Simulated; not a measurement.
C2H7BN2 at 8 levels of theory: results, times and hardware

C2H7BN2 has 12 atoms, and is taken here as neutral and with spin multiplicity 1. A run at the CCSD(T)/def2-TZVPP level (253 basis functions) finished in 78 s, on 4 threads of an Intel Xeon Platinum 8488C (Sapphire Rapids). Every run below took under five minutes.

Neighbour distances include: C–N 1.38 to 1.53 Å, B–N 1.60 Å, C–C 1.50 Å, B–C 1.51 to 1.58 Å. Single points, run with an electronic-structure code. Each run used 4 threads of an Intel Xeon Platinum 8488C (Sapphire Rapids).

Method     Basis                       Energy (hartree)  Correlation energy (hartree)  HOMO–LUMO gap (eV)  Dipole (D)  Wall time  Notes
PBE-D4     def2-TZVPP (253 functions)  −214.53920        –                             4.75                3.82        1.8 s      also forces
r²SCAN-D4  def2-TZVPP (253 functions)  −214.68341        –                             5.64                3.83        3.3 s      also forces
B3LYP-D4   def2-TZVPP (253 functions)  −214.82853        –                             6.20                3.79        3.8 s      also forces
PBE0-D4    def2-TZVPP (253 functions)  −214.56096        –                             6.73                –           2.4 s
ωB97X-V    def2-TZVPP (253 functions)  −214.74709        –                             10.87               –           4.6 s
B2PLYP     def2-TZVPP (253 functions)  −214.61753        –                             –                   –           3.8 s      5 frozen orbitals
MP2        def2-QZVPP (495 functions)  −214.34550        −0.92959                      –                   –           22 s       5 frozen orbitals
CCSD(T)    def2-TZVPP (253 functions)  −214.34824        −0.94224                      –                   –           78 s       5 frozen orbitals

On like hardware and at like settings, r²SCAN-D4/def2-TZVPP took about 1.8 times as long as PBE-D4/def2-TZVPP, and B3LYP-D4/def2-TZVPP about 2.1 times. No ratio to PBE-D4/def2-TZVPP is drawn for the other higher levels, since the runs differ in settings.

The CCSD(T)/def2-TZVPP run was launched with:
    dft run in.yaml --threads 4 --pin off --events-out ev --progress --plain --max-ram 10444MiB

Each time is the wall time of a single run on a host shared with other jobs, which makes it rough. The program was a development build of December 2026, and later builds may differ in speed. Unless noted, its times include a search for a lower state from other starts. Results belong to these settings; their convergence is not shown here.
